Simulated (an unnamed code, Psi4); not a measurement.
CdHSCl: results and run times by method

CdHSCl (SMILES [SH][Cd][Cl]) has 4 atoms, and is taken here as neutral and with spin multiplicity 3, which need not be its ground state. A run at the CCSD(T)/def2-SVP level (72 basis functions) took 35 s in the unnamed code, on 1 thread of an Intel Xeon 6975P-C (Granite Rapids).

Neighbour distances: Cd–Cl 2.28 Å, Cd–S 2.32 Å, S–H 1.34 Å. Single points, computed with the unnamed code. Settings: def2-SVP (72 functions); unrestricted; core potential. Hardware for each run: 1 thread of an Intel Xeon 6975P-C (Granite Rapids).

Method   Energy (hartree)  Correlation energy (hartree)  Wall time  Notes
BLYP     −1026.32987       –                             14 s
PBE      −1026.02159       –                             11 s
r²SCAN   −1026.38039       –                             25 s
HF       −1024.10366       –                             6.6 s
B3LYP    −1026.46039       –                             15 s
PBE0     −1026.07389       –                             16 s
ωB97M-V  −1026.25227       –                             95 s
B2PLYP   −1025.89220       –                             14 s       10 frozen orbitals
MP2      −1024.72211       −0.61845                      6.3 s      10 frozen orbitals
RPA@PBE  −1024.99633       −0.97090                      20 s       10 frozen orbitals
CCSD(T)  −1024.75262       −0.64896                      35 s       10 frozen orbitals

No ratio to PBE is drawn for the higher levels, because of different settings or searches for a lower state. MP2 gives 95 % of the correlation energy of CCSD(T).

The geometry is the same as above. Single points, run with Psi4 1.11. Settings: def2-SVP (72 functions); unrestricted; core potential. Hardware for each run: 1 thread of an AMD EPYC 7R43 (Zen 3).

Method  Energy (hartree)  Correlation energy (hartree)  Dipole (D)  Notes
ωB97X   −1026.38252       –                             6.48        also forces
B2PLYP  −1025.89221       –                             –           10 frozen orbitals; density fitting for correlation
MP3     −1024.72742       −0.62376                      –           10 frozen orbitals

No ratio to ωB97X is drawn for B2PLYP or MP3, since the runs differ in settings.

The CCSD(T) run was launched with:
    dft run in.yaml --threads 1 --pin off --max-ram 2610MiB --events-out events.jsonl --progress --plain --runs-dir runs

Times are wall-clock times, each measured once on a shared host, where other jobs can slow it. The unnamed code was a development build of December 2026, and later builds may differ in speed. Unless noted, its times include a search for a lower state from other starts. Results belong to these settings; their convergence is not shown here.
